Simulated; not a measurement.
# The cost of calculations on GeSi2NH9

GeSi2NH9 (SMILES N[SiH2][GeH2][SiH3]) has 13 atoms, and is taken here as neutral and with spin multiplicity 3, which need not be its ground state. A run at the PBE0/def2-TZVPD level (258 basis functions) took 73 s, on 2 threads of an Intel Xeon at 2.5 GHz (Skylake/Cascade Lake). Every run below took under five minutes.

Neighbour distances include: Ge–Si 2.38 to 2.40 Å, Si–N 1.74 Å, Ge–H 1.54 to 1.55 Å, Si–H 1.49 to 1.50 Å. Single point, run with an electronic-structure code. Settings: def2-TZVPD (258 functions); unrestricted. PBE0 took 73 s on 2 threads of an Intel Xeon at 2.5 GHz (Skylake/Cascade Lake). Result: energy −2715.46462 hartree.

Another geometry was used too. Neighbour distances include: Ge–Si 2.34 to 2.36 Å, Si–N 1.73 Å, Ge–H 1.52 Å, Si–H 1.46 to 1.47 Å. Single point, computed with an electronic-structure code. Settings: def2-SVP (127 functions); unrestricted; no search from other starts. r²SCAN-D4 took 12 s on 2 threads of an Intel Xeon at 2.5 GHz (Skylake/Cascade Lake). Result: energy −2715.40572 hartree.

The PBE0/def2-TZVPD run was launched with `dft run input.yaml --threads 2 --pin off --max-ram 5220MiB --events-out events.jsonl --progress --plain --runs-dir runs`.

Each time is the wall time of a single run on a host shared with other jobs, which makes it rough. The program was a development build of December 2026, and later builds may differ in speed. Unless noted, its times include a search for a lower state from other starts. The results hold for the settings shown, and need not be converged.
